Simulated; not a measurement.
# What PBE and r²SCAN cost for YAlSi

The system is a crystal of composition YAlSi. A relaxation of cell and atoms at the r²SCAN level (6 atoms, 7×7×5 k mesh) finished in 15 s, on 2 threads of an AMD EPYC 9R45 (Zen 5). Every run below took under a minute.

Starting cell: 6 atoms, space group Cmcm, edges of 5.523, 5.523 and 5.708 Å, angles of 90°, 90° and 137.6°, 19.57 Å³ per atom. Relaxations of cell and atoms, computed with an electronic-structure code. Settings: a 7×7×5 k mesh; no spin polarisation. Hardware for each run: 2 threads of an AMD EPYC 9R45 (Zen 5).

| Method | Basis | Relaxed volume (Å³/atom) | Gap (eV) | Wall time |
| --- | --- | --- | --- | --- |
| PBE | PAW (an earlier set), 420 eV | 19.70 | none | 6.0 s |
| PBEsol | PAW (an earlier set), 420 eV | 19.16 | none | 6.7 s |
| r²SCAN | PAW (an earlier set), 500 eV | 19.59 | none | 15 s |

No ratio to PBE is drawn for r²SCAN, since the runs differ in settings.

The r²SCAN run was launched with `dft run input.yaml --threads 2 --pin off --max-ram 5632MiB --backend cpu --events-out ev --progress --plain --runs-dir out`.

Each time is the wall time of a single run on a shared host, where other jobs can slow it. The program was a development build of December 2026, and later builds may differ in speed. Results belong to these settings; their convergence is not shown here.
